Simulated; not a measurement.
How long does r²SCAN take for CH2NSn?

CH2NSn (SMILES [CH2]1[N]=[Sn]1) has 5 atoms, and is taken here as neutral and with spin multiplicity 2. A run at the r²SCAN-D4/def2-SVP level (64 basis functions) needed 3.6 s, on 1 thread of an Intel Xeon Platinum 8259CL (Cascade Lake).

Neighbour distances: Sn–N 1.98 Å, Sn–C 2.50 Å, C–N 1.33 Å, C–H 1.09 Å. Single points, run with an electronic-structure code. Settings: unrestricted. Hardware for each run: 1 thread of an Intel Xeon Platinum 8259CL (Cascade Lake).

Method     Basis                    Energy (hartree)  Wall time  Notes
r²SCAN-D4  def2-SVP (64 functions)  −308.23040        3.6 s      no search from other starts; core potential
HF         STO-3G (39 functions)    −6055.49012       7.2 s

No ratio is drawn from the two times, since the runs differ in settings. ⟨S²⟩ of the unrestricted determinant reaches 1.61, against 0.75 for a pure spin state.

The r²SCAN-D4/def2-SVP run was launched with:
    dft run input.yaml --threads 1 --pin off --max-ram 2610MiB --events-out events.jsonl --progress --plain --runs-dir runs

Times are wall-clock times, each measured once on a shared host, where other jobs can slow it. The program was a development build of December 2026, and later builds may differ in speed. Unless noted, its times include a search for a lower state from other starts. Results belong to these settings; their convergence is not shown here.
